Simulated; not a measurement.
# C2H7AlB: results and run times by method

C2H7AlB has 11 atoms, and is taken here as neutral and with spin multiplicity 2. A run at the CCSD(T)/def2-SVP level (95 basis functions) needed 12 s, on 2 threads of an Intel Xeon Platinum 8488C (Sapphire Rapids). Every run below took under a minute.

Neighbour distances include: Al–C 2.30 Å, Al–B 2.29 Å, B–C 1.53 Å, Al–H 1.59 Å. Single points, run with an electronic-structure code. Settings: unrestricted. Each run used 2 threads of an Intel Xeon Platinum 8488C (Sapphire Rapids).

| Method | Basis | Energy (hartree) | Correlation energy (hartree) | Wall time | Notes |
| --- | --- | --- | --- | --- | --- |
| MP2 | def2-TZVPP (233 functions) | −346.91292 | −0.51553 | 13 s | 8 frozen orbitals |
| CCSD(T) | def2-SVP (95 functions) | −346.69693 | −0.49822 | 12 s | 8 frozen orbitals |

No cost ratio is given, since the runs differ in settings.

Another geometry was used too. Neighbour distances include: Al–C 2.18 Å, Al–B 2.32 Å, B–C 1.54 Å, Al–H 1.55 Å. Single point, computed with an electronic-structure code. Settings: def2-SVP (95 functions); unrestricted; no search from other starts. r²SCAN-D4 took 3.0 s on 2 threads of an Intel Xeon Platinum 8488C (Sapphire Rapids). Result: energy −347.38250 hartree.

The CCSD(T)/def2-SVP run was launched with `dft run input.yaml --threads 2 --pin off --max-ram 4350MiB --events-out events.jsonl --progress --plain --runs-dir runs`.

Each time is the wall time of a single run on a shared host, where other jobs can slow it. The times of the program are those of a development build of December 2026. Unless noted, its times include a search for a lower state from other starts. The results hold for the settings shown, and need not be converged.
